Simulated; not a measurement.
# C2H3GaMg at 2 levels of theory: results, times and hardware

C2H3GaMg (SMILES [MgH][CH]=[CH][Ga]) has 7 atoms, and is taken here as neutral and with spin multiplicity 1. A run at the r²SCAN-D4/def2-SVP level (93 basis functions) needed 3.6 s, on 2 threads of an Intel Xeon at 2.5 GHz (Skylake/Cascade Lake). Every run below took under ten seconds.

Neighbour distances include: Ga–C 2.10 Å, Mg–C 2.07 Å, C–C 1.34 Å, Mg–H 1.69 Å. Single points, run with an electronic-structure code. Each run used 2 threads of an Intel Xeon at 2.5 GHz (Skylake/Cascade Lake).
- r²SCAN-D4 (def2-SVP, 93 functions; no search from other starts): 3.6 s; energy −2202.39760 hartree, HOMO–LUMO gap 2.61 eV
- HF (STO-3G, 40 functions): 6.9 s; energy −2174.36620 hartree

No cost ratio is given, since the runs differ in settings.

The r²SCAN-D4/def2-SVP run was launched with `dft run input.yaml --threads 2 --pin off --max-ram 4350MiB --events-out events.jsonl --progress --plain --runs-dir runs`.

Times are wall-clock times, each measured once on a host shared with other jobs, which makes it rough. The program was a development build of December 2026, and later builds may differ in speed. Unless noted, its times include a search for a lower state from other starts. The results hold for the settings shown, and need not be converged.
